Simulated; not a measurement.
# Timings for CH5BF3N: PBE and B3LYP

CH5BF3N has 11 atoms, and is taken here as neutral and with spin multiplicity 1. A geometry optimisation at the B3LYP/def2-SVP level (109 basis functions) finished in 23 s, on 2 threads of an Intel Xeon Platinum 8488C (Sapphire Rapids). Every run below took under a minute.

Neighbour distances at the start include: B–F 1.32 Å, C–N 1.45 Å, B–N 1.48 Å, F–H 0.91 Å. No bond of normal length joins CH4BF2N and HF, which come within 2.31 Å. Geometry optimisation, run with an electronic-structure code. Settings: def2-SVP (109 functions). B3LYP took 23 s on 2 threads of an Intel Xeon Platinum 8488C (Sapphire Rapids). Result: energy −420.09705 hartree, dipole 4.16 D.

Neighbour distances at the start include: B–F 1.34 Å, C–N 1.46 Å, B–N 1.49 Å, F–H 0.94 Å. No bond of normal length joins CH4BF2N and HF, which come within 2.25 Å. Geometry optimisation, computed with an electronic-structure code. Settings: 6-31G* (100 functions). PBE-D4 took 29 s on 2 threads of an Intel Xeon Platinum 8259CL (Cascade Lake). Result: energy −419.94143 hartree, dipole 4.13 D.

The B3LYP/def2-SVP run was launched with `dft run input.yaml --threads 2 --pin off --max-ram 3072MiB --backend cpu --events-out ev --progress --plain --runs-dir out`.

Times are wall-clock times, each measured once on a host shared with other jobs, which makes it rough. The program was a development build of December 2026, and later builds may differ in speed. Unless noted, its times include a search for a lower state from other starts. The results hold for the settings shown, and need not be converged.
